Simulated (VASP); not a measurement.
# Zr2Sn at 2 levels of theory: results, times and hardware

The system is a crystal of composition Zr2Sn. A run at the r²SCAN level (6 atoms, 5×5×4 k mesh) needed 6.2 min in VASP, with 1 MPI rank on an AMD EPYC 7R13 (Zen 3). Every run below took under ten minutes.

Cell: 6 atoms, space group P-62m, edges of 5.651, 5.651 and 4.952 Å, angles of 90°, 90° and 120°, 22.83 Å³ per atom. Single points with forces and stress, computed with VASP 6.6.1. Settings: plane waves to 520 eV with PAW (Sn_d, Zr_sv); a 5×5×4 k mesh; no spin polarisation. Each one ran with 1 MPI rank on an AMD EPYC 7R13 (Zen 3).

| Method | Gap (eV) | Pressure (GPa) | Largest force (eV/Å) | Wall time |
| --- | --- | --- | --- | --- |
| PBEsol | none | −4.1 | 0.101 | 97 s |
| r²SCAN | none | −0.8 | 0.209 | 6.2 min |

With matching settings and hardware, r²SCAN took about 3.8 times as long as PBEsol. The time of r²SCAN includes a first step with PBE, which took 85 s.

Each step of the r²SCAN run was launched with `mpirun -np 1 vasp_std > vasp.out`.

Each time is the wall time of a single run on a host shared with other jobs, which makes it rough. Results belong to these settings; their convergence is not shown here.
